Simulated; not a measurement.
What PBE and r²SCAN cost for Zr31CoO63

The system is a supercell of composition Zr31CoO63 with a charge of −1 per cell. A run at the r²SCAN level (95 atoms, 1×1×1 k mesh) needed 78 s, on 8 threads of an Arm Neoverse V2. Every run below took under five minutes.

Cell: 95 atoms, edges of 10.241, 10.241 and 10.568 Å, angles of 90°, 11.67 Å³ per atom. Single points with forces, computed with an electronic-structure code. Settings: a 1×1×1 k mesh; spin-polarised; total moment held. Each one ran with 8 threads of an Arm Neoverse V2.

Method  Basis                         Gap (eV)  Largest force (eV/Å)  Net moment (μB)  Wall time  Notes
PBE     PAW (an earlier set), 420 eV  1.06      0.018                 2.00             13 s       started from an earlier run
r²SCAN  PAW (an earlier set), 500 eV  1.46      –                     2.00             78 s

No cost ratio is given, since the runs differ in settings.

The r²SCAN run was launched with:
    dft run input.yaml --threads 8 --pin off --max-ram 19783MiB --backend cpu --events-out ev --progress --plain --runs-dir out

Each time is the wall time of a single run on a host shared with other jobs, which makes it rough. The program was a development build of December 2026, and later builds may differ in speed. With spin, its times can include a search for a lower state. Gaps lie between the cell's highest filled and lowest empty level on the k mesh. Some runs may not have reached the lowest state. Results belong to these settings; their convergence is not shown here.
